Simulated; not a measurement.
# How long does PBE0 take for C12H16Nb?

C12H16Nb has 29 atoms, and is taken here with a charge of +1 and with spin multiplicity 3, which need not be its ground state. A run at the PBE0-D4/def2-TZVP level (508 basis functions) took 5.5 s, on one NVIDIA H100 GPU and 2 threads of an AMD EPYC 7R13 (Zen 3). Every run below took under a minute.

Neighbour distances: Nb–C 2.36 to 2.43 Å, C–C 1.43 to 1.50 Å, Nb–H 1.77 Å, C–H 1.10 to 1.11 Å. Single points, run with an electronic-structure code. Settings: def2-TZVP (508 functions); unrestricted; no search from other starts; density fitting; core potential. Hardware for each run: one NVIDIA H100 GPU and 2 threads of an AMD EPYC 7R13 (Zen 3).

| Method | Energy (hartree) | Wall time | Notes |
| --- | --- | --- | --- |
| PBE-D4 | −523.22727 | 4.3 s | started from an earlier run |
| PBE0-D4 | −523.24159 | 5.5 s |  |
| ωB97X-V | −523.61478 | 15 s | started from an earlier run |

No ratio to PBE-D4 is drawn for PBE0-D4 or ωB97X-V, because of different settings or a start from an earlier run. A busy host probably lengthened the runs of PBE-D4, PBE0-D4 and ωB97X-V.

The PBE0-D4 run was launched with `dft run in.yaml --threads 2 --pin off --events-out ev --progress --plain --max-ram 22528MiB --backend cuda --devices 0, --max-vram 18GiB`.

Times are wall-clock times, each measured once on a shared host, where other jobs can slow it. Other jobs may have used the GPU too. The program was a development build of December 2026, and later builds may differ in speed. Results belong to these settings; their convergence is not shown here.
